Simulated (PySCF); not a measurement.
# PmH2OF3 at 4 levels of theory: results, times and hardware

PmH2OF3 has 7 atoms, and is taken here as neutral and with spin multiplicity 1. A run at the B3LYP level (99 basis functions) finished in 11 s in PySCF, on 2 threads of an Arm Neoverse V1, building on an earlier run.

Neighbour distances: Pm–F 2.09 Å, Pm–O 2.52 Å, O–H 0.98 Å. Single points with forces, computed with PySCF 2.14.0. Settings: Pm lcecp-1-SVP with ECP50, F def2-SVP, O def2-SVP, H def2-SVP (99 functions); density fitting; 4 f electrons in the core, outside the multiplicity; started from an earlier run. Each run used 2 threads of an Arm Neoverse V1.

| Method | Energy (hartree) | HOMO–LUMO gap (eV) | Dipole (D) | Wall time |
| --- | --- | --- | --- | --- |
| BLYP | −409.99379 | 5.15 | 7.03 | 9.4 s |
| M06-L | −410.01115 | 6.34 | 7.15 | 16 s |
| HF | −407.99392 | 15.40 | 7.73 | 2.7 s |
| B3LYP | −410.07087 | 7.34 | 7.23 | 11 s |

No ratio to BLYP is drawn for M06-L or B3LYP, because of a start from an earlier run.

The B3LYP run was launched with `OMP_NUM_THREADS=2 python run.py`.

Times are wall-clock times, each measured once on a host shared with other jobs, which makes it rough. The results hold for the settings shown, and need not be converged.
